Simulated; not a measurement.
# What HF and r²SCAN cost for CH5AlSeSn

CH5AlSeSn has 9 atoms, and is taken here as neutral and with spin multiplicity 1. A run at the r²SCAN-D4/def2-SVP level (115 basis functions) finished in 3.3 s, on 2 threads of an Arm Neoverse V1. Every run below took under ten seconds.

Neighbour distances include: Al–Sn 2.75 Å, Sn–C 2.23 Å, Al–Se 2.20 Å, Sn–H 1.77 Å. Single points, run with an electronic-structure code. Each one ran with 2 threads of an Arm Neoverse V1.

| Method | Basis | Energy (hartree) | Wall time | Notes |
| --- | --- | --- | --- | --- |
| r²SCAN-D4 | def2-SVP (115 functions) | −2899.04232 | 3.3 s | no search from other starts; core potential |
| HF | STO-3G (64 functions) | −8616.19085 | 0.81 s |  |

No ratio is drawn from the two times, since the runs differ in settings.

The r²SCAN-D4/def2-SVP run was launched with `dft run input.yaml --threads 2 --pin off --max-ram 4350MiB --events-out events.jsonl --progress --plain --runs-dir runs`.

Times are wall-clock times, each measured once on a shared host, where other jobs can slow it. The program was a development build of December 2026, and later builds may differ in speed. Unless noted, its times include a search for a lower state from other starts. The results hold for the settings shown, and need not be converged.
